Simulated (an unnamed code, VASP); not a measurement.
# Sn5Te5: results and run times by method

The system is a slab of composition Sn5Te5. A run at the r²SCAN level (10 atoms, 8×8×1 k mesh) took 40 min in VASP, with 1 MPI rank on an AMD EPYC (Zen 5).

Cell: 10 atoms, edges of 4.447, 4.447 and 28.504 Å, angles of 90°. Single points with forces and stress, run with VASP 6.6.1. Settings: no spin polarisation.
- PBEsol (plane waves to 400 eV with PAW (Sn_d, Te); 4×4×1 mesh): 4.6 min with 1 MPI rank on an Intel Xeon Platinum 8481C (Sapphire Rapids); gap 0.25 eV, largest force 0.066 eV/Å
- r²SCAN (plane waves to 440 eV with PAW (Sn_d, Te); 8×8×1 mesh): 40 min with 1 MPI rank on an AMD EPYC (Zen 5); gap 0.37 eV, largest force 0.118 eV/Å

No ratio is drawn from the two times, since the runs differ in hardware and settings. The time of r²SCAN includes a first step with PBE, which took 9.3 min.

Another structure of this composition, at the start: 10 atoms, edges of 4.505, 4.505 and 27.742 Å, angles of 90°. Relaxation of the atoms, computed with the unnamed code. Further output: fields on a grid. Settings: plane waves to 500 eV with PAW; an 8×8×1 k mesh; no spin polarisation. r²SCAN result: gap 0.49 eV.

Each step of the r²SCAN (VASP) run was launched with `mpirun -np 1 vasp_std > vasp.out`.

Each time is the wall time of a single run on a host shared with other jobs, which makes it rough. Gaps lie between the cell's highest filled and lowest empty level on the k mesh. The results hold for the settings shown, and need not be converged.
